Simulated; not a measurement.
# C6H5BF2: results and run times by method

C6H5BF2 has 14 atoms, and is taken here with a charge of +1 and with spin multiplicity 2. A run at the CCSD(T)/def2-TZVPP level (349 basis functions) took 2.4 min, on one NVIDIA H100 GPU and 2 threads of an AMD EPYC 7R13 (Zen 3).

Neighbour distances: B–F 1.32 Å, C–C 1.38 to 1.40 Å, B–C 1.54 Å, C–H 1.08 Å. Single points, computed with an electronic-structure code. Settings: unrestricted. Each run used one NVIDIA H100 GPU and 2 threads of an AMD EPYC 7R13 (Zen 3).

| Method | Basis | Energy (hartree) | Correlation energy (hartree) | Wall time | Notes |
| --- | --- | --- | --- | --- | --- |
| PBE-D4 | def2-TZVPP (349 functions) | −455.63060 | – | 18 s |  |
| r²SCAN-D4 | def2-TZVPP (349 functions) | −455.92553 | – | 22 s |  |
| B3LYP-D4 | def2-TZVPP (349 functions) | −456.18317 | – | 9.5 s |  |
| PBE0-D4 | def2-TZVPP (349 functions) | −455.65817 | – | 11 s |  |
| ωB97M-V | def2-TZVPP (349 functions) | −456.00588 | – | 15 s |  |
| B2PLYP | def2-TZVPP (349 functions) | −455.82090 | – | 10 s | 9 frozen orbitals |
| MP2 | def2-QZVPP (663 functions) | −455.29124 | −1.56076 | 33 s | 9 frozen orbitals |
| CCSD(T) | def2-TZVPP (349 functions) | −455.26825 | −1.55713 | 2.4 min | 9 frozen orbitals |

No ratio to PBE-D4/def2-TZVPP is drawn for the higher levels, because of different settings or searches for a lower state.

The CCSD(T)/def2-TZVPP run was launched with `dft run in.yaml --threads 2 --pin off --events-out ev --progress --plain --max-ram 31744MiB --backend cuda --devices 0, --max-vram 18GiB`.

Times are wall-clock times, each measured once on a shared host, where other jobs can slow it. Other jobs may have used the GPU too. The times of the program are those of a development build of December 2026. Unless noted, its times include a search for a lower state from other starts. The results hold for the settings shown, and need not be converged.
